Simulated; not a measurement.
# Ti24NO47: results and run times by method

The system is a supercell of composition Ti24NO47 with a charge of −1 per cell. A run at the HSE06 level (72 atoms, 1×1×1 shifted k mesh) needed 16 s, on one NVIDIA GB200 GPU and 8 threads of an Arm Neoverse V2. Every run below took under a minute.

Cell: 72 atoms, edges of 9.183, 9.183 and 8.817 Å, angles of 90°, 10.33 Å³ per atom. Single points with forces, populations and analysis of states, run with an electronic-structure code. Settings: a 1×1×1 shifted k mesh; no spin polarisation; symmetry off.
- PBE (plane waves to 420 eV with PAW): 3.4 s on one NVIDIA H100 GPU and 4 threads of an AMD EPYC 7R13 (Zen 3); gap 2.00 eV, largest force 0.090 eV/Å
- r²SCAN (plane waves to 500 eV with PAW): 5.0 s on one NVIDIA H100 GPU and 4 threads of an AMD EPYC 7R13 (Zen 3); gap 2.29 eV, largest force 0.071 eV/Å
- HSE06 (plane waves to 420 eV with PAW): 16 s on one NVIDIA GB200 GPU and 8 threads of an Arm Neoverse V2; gap 3.30 eV, largest force 0.252 eV/Å
- PBE0 (plane waves to 420 eV with PAW): 24 s on one NVIDIA H100 GPU and 4 threads of an AMD EPYC 7R13 (Zen 3); gap 4.06 eV, largest force 0.255 eV/Å

No ratio to PBE is drawn for r²SCAN, HSE06 or PBE0, because of different hardware or settings or a GPU on a shared host. From PBE to HSE06 the gap goes from 2.00 to 3.30 eV.

The HSE06 run was launched with `dft run in.yaml --threads 8 --pin off --max-ram 118750MiB --runs-dir r --events-out ev --progress --plain --backend cuda --devices 0, --max-vram 170GiB`.

Times are wall-clock times, each measured once on a host shared with other jobs, which makes it rough. Other jobs may have used the GPU too. The program was a development build of December 2026, and later builds may differ in speed. Gaps lie between the cell's highest filled and lowest empty level on the k mesh. The 1×1×1 mesh is coarse, and a denser one would cost more. Results belong to these settings; their convergence is not shown here.
